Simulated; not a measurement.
How long does CCSD(T) take for C5H7ClOS?

C5H7ClOS (SMILES CC(C=O)C(=S)CCl) has 15 atoms, and is taken here as neutral and with spin multiplicity 1. A run at the CCSD(T)/def2-SVP level (155 basis functions) took 54 s, on 4 threads of an Arm Neoverse V1. Every run below took under a minute.

Neighbour distances include: C–Cl 1.82 Å, C–S 1.63 Å, C–O 1.20 Å, C–C 1.51 to 1.53 Å. Single points, computed with an electronic-structure code. Hardware for each run: 4 threads of an Arm Neoverse V1.

Method   Basis                       Energy (hartree)  Correlation energy (hartree)  Wall time  Notes
MP2      def2-TZVPP (368 functions)  −1126.81821       −1.41895                      19 s       16 frozen orbitals
CCSD(T)  def2-SVP (155 functions)    −1126.03914       −1.23928                      54 s       16 frozen orbitals

No cost ratio is given, since the runs differ in settings.

Another geometry was used too. Neighbour distances include: C–Cl 1.79 Å, C–S 1.62 Å, C–O 1.20 Å, C–C 1.49 to 1.52 Å. Single point, run with an electronic-structure code. Settings: def2-SVP (155 functions); no search from other starts. r²SCAN-D4 took 2.9 s on 4 threads of an Arm Neoverse V1. Result: energy −1127.65498 hartree.

The CCSD(T)/def2-SVP run was launched with:
    dft run input.yaml --threads 4 --pin off --max-ram 7830MiB --events-out events.jsonl --progress --plain --runs-dir runs

Times are wall-clock times, each measured once on a shared host, where other jobs can slow it. The program was a development build of December 2026, and later builds may differ in speed. Unless noted, its times include a search for a lower state from other starts. The results hold for the settings shown, and need not be converged.
